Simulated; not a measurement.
The cost of calculations on C4H3F3

C4H3F3 (SMILES CC#CC(F)(F)F) has 10 atoms, and is taken here as neutral and with spin multiplicity 3, which need not be its ground state. A run at the r²SCAN-D4/def2-SVP level (113 basis functions) finished in 51 s, on 2 threads of an Arm Neoverse N1. Every run below took under a minute.

Neighbour distances: C–F 1.34 to 1.35 Å, C–C 1.20 to 1.45 Å, C–H 1.09 Å. Single point, run with an electronic-structure code. Settings: def2-SVP (113 functions); unrestricted; no search from other starts. r²SCAN-D4 took 51 s on 2 threads of an Arm Neoverse N1. Result: energy −452.94000 hartree.

Another geometry was used too. Neighbour distances: C–F 1.34 Å, C–C 1.20 to 1.45 Å, C–H 1.09 Å. Single point, run with an electronic-structure code. Settings: 6-31G* (104 functions); unrestricted. PBE took 37 s on 4 threads of an Arm Neoverse V2. Result: energy −453.00407 hartree.

The r²SCAN-D4/def2-SVP run was launched with:
    dft run input.yaml --threads 2 --pin off --max-ram 4350MiB --events-out events.jsonl --progress --plain --runs-dir runs

Each time is the wall time of a single run on a shared host, where other jobs can slow it. The times of the program are those of a development build of December 2026. Unless noted, its times include a search for a lower state from other starts. Results belong to these settings; their convergence is not shown here.
